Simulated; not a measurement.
# What HF and r²SCAN cost for C4H8GeN2

C4H8GeN2 (SMILES Cc1c[nH][c]([GeH3])n1) has 15 atoms, and is taken here as neutral and with spin multiplicity 1. A run at the r²SCAN-D4/def2-SVP level (156 basis functions) finished in 4.2 s, on 2 threads of an Arm Neoverse V2. Every run below took under ten seconds.

Neighbour distances include: Ge–C 1.92 Å, C–N 1.31 to 1.37 Å, C–C 1.37 to 1.49 Å, Ge–H 1.48 to 1.50 Å. Single points, run with an electronic-structure code. Each one ran with 2 threads of an Arm Neoverse V2.
- r²SCAN-D4 (def2-SVP, 156 functions; no search from other starts): 4.2 s; energy −2343.12473 hartree, HOMO–LUMO gap 5.16 eV
- HF (STO-3G, 56 functions): 0.44 s; energy −2313.52484 hartree

No ratio is drawn from the two times, since the runs differ in settings.

The r²SCAN-D4/def2-SVP run was launched with `dft run input.yaml --threads 2 --pin off --max-ram 5220MiB --events-out events.jsonl --progress --plain --runs-dir runs`.

Times are wall-clock times, each measured once on a shared host, where other jobs can slow it. The times of the program are those of a development build of December 2026. Unless noted, its times include a search for a lower state from other starts. The results hold for the settings shown, and need not be converged.
